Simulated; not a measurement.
What HF and r²SCAN cost for SiPH4O

SiPH4O (SMILES [O-][PH2+][SiH2-]) has 7 atoms, and is taken here with a charge of −1 and with spin multiplicity 1. A run at the r²SCAN-D4/def2-SVPD level (103 basis functions) needed 1.4 s, on 2 threads of an Arm Neoverse V1. Every run below took under ten seconds.

Neighbour distances: Si–P 2.20 Å, P–O 1.48 Å, P–H 1.44 Å, Si–H 1.49 Å. Single points, computed with an electronic-structure code. Each one ran with 2 threads of an Arm Neoverse V1.

Method     Basis                      Energy (hartree)  Wall time  Notes
r²SCAN-D4  def2-SVPD (103 functions)  −708.14031        1.4 s      no search from other starts
HF         STO-3G (27 functions)      −698.35766        0.10 s

No cost ratio is given, since the runs differ in settings.

The r²SCAN-D4/def2-SVPD run was launched with:
    dft run input.yaml --threads 2 --pin off --max-ram 4350MiB --events-out events.jsonl --progress --plain --runs-dir runs

Times are wall-clock times, each measured once on a shared host, where other jobs can slow it. The program was a development build of December 2026, and later builds may differ in speed. Unless noted, its times include a search for a lower state from other starts. The results hold for the settings shown, and need not be converged.
